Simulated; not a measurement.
What PBE and CCSD(T) cost for AlBSiH4Cl

AlBSiH4Cl has 8 atoms, and is taken here with a charge of +1 and with spin multiplicity 1. A run at the CCSD(T)/def2-TZVPP level (213 basis functions) needed 53 s, on 2 threads of an Arm Neoverse V2. Every run below took under a minute.

Neighbour distances include: Al–Si 2.47 Å, B–Cl 1.71 Å, Al–B 2.16 Å, Si–H 1.48 Å. Single points, computed with an electronic-structure code. Settings: def2-TZVPP (213 functions). Each one ran with 2 threads of an Arm Neoverse V2.

Method     Energy (hartree)  Correlation energy (hartree)  HOMO–LUMO gap (eV)  Wall time  Notes
PBE-D4     −1018.62046       –                             –                   2.2 s
r²SCAN-D4  −1019.02892       –                             –                   4.9 s
B3LYP-D4   −1019.21215       –                             –                   3.1 s
PBE0-D4    −1018.71448       –                             4.10                3.6 s
ωB97M-V    −1019.05161       –                             –                   10 s
CCSD(T)    −1017.68940       −0.53509                      –                   53 s       16 frozen orbitals

With matching settings and hardware, r²SCAN-D4 took about 2.2 times as long as PBE-D4, ωB97M-V about 4.4 times and CCSD(T) about 23 times.

The CCSD(T) run was launched with:
    dft run in.yaml --threads 2 --pin off --events-out ev --progress --plain --max-ram 4352MiB

Times are wall-clock times, each measured once on a host shared with other jobs, which makes it rough. The times of the program are those of a development build of December 2026. Unless noted, its times include a search for a lower state from other starts. Results belong to these settings; their convergence is not shown here.
